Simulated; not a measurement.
# How long does CCSD(T) take for NbS2?

NbS2 has 3 atoms, and is taken here with a charge of +1 and with spin multiplicity 1. A run at the CCSD(T)/def2-TZVPP level (140 basis functions) finished in 11 s, on 4 threads of an Intel Xeon Platinum 8488C (Sapphire Rapids), building on an earlier run. Every run below took under a minute.

Neighbour distances: Nb–S 2.23 Å, S–S 2.06 Å. Single points, computed with an electronic-structure code. Settings: core potential; started from an earlier run. Each run used 4 threads of an Intel Xeon Platinum 8488C (Sapphire Rapids).

| Method | Basis | Energy (hartree) | Correlation energy (hartree) | HOMO–LUMO gap (eV) | Wall time | Notes |
| --- | --- | --- | --- | --- | --- | --- |
| PBE-D4 | def2-TZVP (114 functions) | −852.76989 | – | – | 0.86 s | no search from other starts |
| revPBE-D4 | def2-TZVP (114 functions) | −853.00026 | – | – | 0.90 s | no search from other starts |
| r²SCAN-D4 | def2-TZVP (114 functions) | −853.04486 | – | – | 2.2 s | no search from other starts |
| HF | def2-TZVP (114 functions) | −851.17197 | – | 8.50 | 1.1 s | no search from other starts |
| HSE06-D4 | def2-TZVP (114 functions) | −852.77361 | – | 1.26 | 1.1 s | no search from other starts |
| PBE0-D4 | def2-TZVP (114 functions) | −852.78837 | – | 2.05 | 6.0 s | also forces |
| ωB97X-V | def2-TZVP (114 functions) | −852.90268 | – | 6.88 | 8.5 s | no search from other starts |
| MP2 | def2-TZVP (114 functions) | −851.83133 | −0.65935 | – | 1.3 s | 10 frozen orbitals; no search from other starts |
| CCSD(T) | def2-TZVPP (140 functions) | −851.96764 | −0.79183 | – | 11 s | 10 frozen orbitals; no search from other starts |

No ratio to PBE-D4/def2-TZVP is drawn for the higher levels, because of different settings or a start from an earlier run. The T1 diagnostic reaches 0.051, so coupled cluster is less dependable here than usual.

The CCSD(T)/def2-TZVPP run was launched with `dft run in.yaml --threads 4 --pin off --events-out ev --progress --plain --max-ram 3916MiB`.

Each time is the wall time of a single run on a shared host, where other jobs can slow it. The times of the program are those of a development build of December 2026. Unless noted, its times include a search for a lower state from other starts. The results hold for the settings shown, and need not be converged.
